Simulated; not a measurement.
# How long does PBE0 take for Cu2Al2?

Cu2Al2 has 4 atoms, and is taken here with a charge of −1 and with spin multiplicity 2. A run at the PBE0-D4/def2-TZVPD level (182 basis functions) finished in 8.5 s, on 4 threads of an Arm Neoverse V1.

Neighbour distances: Cu–Cu 2.39 Å, Cu–Al 2.37 Å, Al–Al 2.53 Å. Single points, computed with an electronic-structure code. Settings: def2-TZVPD (182 functions); unrestricted; no search from other starts. Each run used 4 threads of an Arm Neoverse V1.

| Method | Energy (hartree) | Wall time | Notes |
| --- | --- | --- | --- |
| PBE-D4 | −3765.28531 | 5.5 s | started from an earlier run |
| r²SCAN-D4 | −3765.94106 | 14 s | started from an earlier run |
| PBE0-D4 | −3765.29128 | 8.5 s |  |

No ratio to PBE-D4 is drawn for r²SCAN-D4 or PBE0-D4, because of different settings or a start from an earlier run. The highest filled level lies above zero in at least one run, where the extra charge is then held only by the finite basis.

The PBE0-D4 run was launched with `dft run in.yaml --threads 4 --pin off --events-out ev --progress --plain --max-ram 4787MiB`.

Times are wall-clock times, each measured once on a shared host, where other jobs can slow it. The times of the program are those of a development build of December 2026. Results belong to these settings; their convergence is not shown here.
